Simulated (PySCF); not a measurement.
How long does PBE0 take for C7H9FO?

C7H9FO (SMILES C=CC1(C(=O)F)CCC1) has 18 atoms, and is taken here as neutral and with spin multiplicity 1. An NMR calculation at the PBE0/pcSseg-1 level (198 basis functions) finished in 31 s in PySCF, on 1 thread of an Arm Neoverse V2. Every run below took under a minute.

Neighbour distances: C–F 1.34 Å, C–O 1.18 Å, C–C 1.33 to 1.56 Å, C–H 1.09 to 1.10 Å. NMR calculations, computed with PySCF 2.14.0 (with in-house routines). Settings: pcSseg-1 (198 functions); density fitting. Each one ran with 1 thread of an Arm Neoverse V2.

Method  Mean C shielding (ppm)  Mean H shielding (ppm)  HOMO–LUMO gap (eV)  Wall time  Notes
PBE     96.6                    27.83                   4.79                42 s
PBE0    100.8                   27.77                   6.92                31 s       continuum solvent, methanol

No cost ratio is given, since the runs differ in settings.

Times are wall-clock times, each measured once on a shared host, where other jobs can slow it. The results hold for the settings shown, and need not be converged.
